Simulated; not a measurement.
# Timings for C4H7NO2: HF and r²SCAN

C4H7NO2 (SMILES C=C(OC)C(N)=O) has 14 atoms, and is taken here as neutral and with spin multiplicity 1. A run at the r²SCAN-D4/def2-SVP level (133 basis functions) needed 1.6 s, on 4 threads of an Arm Neoverse V1. Every run below took under ten seconds.

Neighbour distances include: C–O 1.21 to 1.41 Å, C–N 1.35 Å, C–C 1.33 to 1.50 Å, N–H 1.00 to 1.01 Å. Single points, computed with an electronic-structure code. Hardware for each run: 4 threads of an Arm Neoverse V1.

| Method | Basis | Energy (hartree) | Wall time | Notes |
| --- | --- | --- | --- | --- |
| r²SCAN-D4 | def2-SVP (133 functions) | −361.36171 | 1.6 s | no search from other starts |
| HF | STO-3G (42 functions) | −355.05178 | 0.16 s |  |

No cost ratio is given, since the runs differ in settings.

The r²SCAN-D4/def2-SVP run was launched with `dft run input.yaml --threads 4 --pin off --max-ram 7830MiB --events-out events.jsonl --progress --plain --runs-dir runs`.

Each time is the wall time of a single run on a host shared with other jobs, which makes it rough. The times of the program are those of a development build of December 2026. Unless noted, its times include a search for a lower state from other starts. Results belong to these settings; their convergence is not shown here.
